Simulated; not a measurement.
# C2H10N2OSi2: results and run times by method

C2H10N2OSi2 has 17 atoms, and is taken here as neutral and with spin multiplicity 1. A run at the CCSD(T)/def2-SVP level (156 basis functions) needed 38 s, on 4 threads of an Arm Neoverse V1. Every run below took under a minute.

Neighbour distances include: Si–Si 2.56 Å, Si–O 1.67 Å, Si–N 1.76 Å, C–O 1.43 Å. Single points, computed with an electronic-structure code. Each run used 4 threads of an Arm Neoverse V1.

| Method | Basis | Energy (hartree) | Correlation energy (hartree) | HOMO–LUMO gap (eV) | Dipole (D) | Wall time | Notes |
| --- | --- | --- | --- | --- | --- | --- | --- |
| PBE0 | def2-SVPD (231 functions) | −845.16863 | – | 7.19 | 1.01 | 7.2 s | also forces |
| MP2 | def2-TZVPP (379 functions) | −844.70722 | −1.23842 | – | – | 11 s | 15 frozen orbitals |
| CCSD(T) | def2-SVP (156 functions) | −844.02613 | −1.08908 | – | – | 38 s | 15 frozen orbitals |

No ratio to PBE0/def2-SVPD is drawn for MP2/def2-TZVPP or CCSD(T)/def2-SVP, since the runs differ in settings.

Another geometry was used too. Neighbour distances include: Si–Si 2.57 Å, Si–O 1.61 Å, Si–N 1.73 to 1.74 Å, C–O 1.40 Å. Single point, computed with an electronic-structure code. Settings: def2-SVP (156 functions); no search from other starts. r²SCAN-D4 took 2.2 s on 4 threads of an Arm Neoverse V1. Result: energy −845.47875 hartree.

The CCSD(T)/def2-SVP run was launched with `dft run input.yaml --threads 4 --pin off --max-ram 7830MiB --events-out events.jsonl --progress --plain --runs-dir runs`.

Each time is the wall time of a single run on a shared host, where other jobs can slow it. The program was a development build of December 2026, and later builds may differ in speed. Unless noted, its times include a search for a lower state from other starts. Results belong to these settings; their convergence is not shown here.
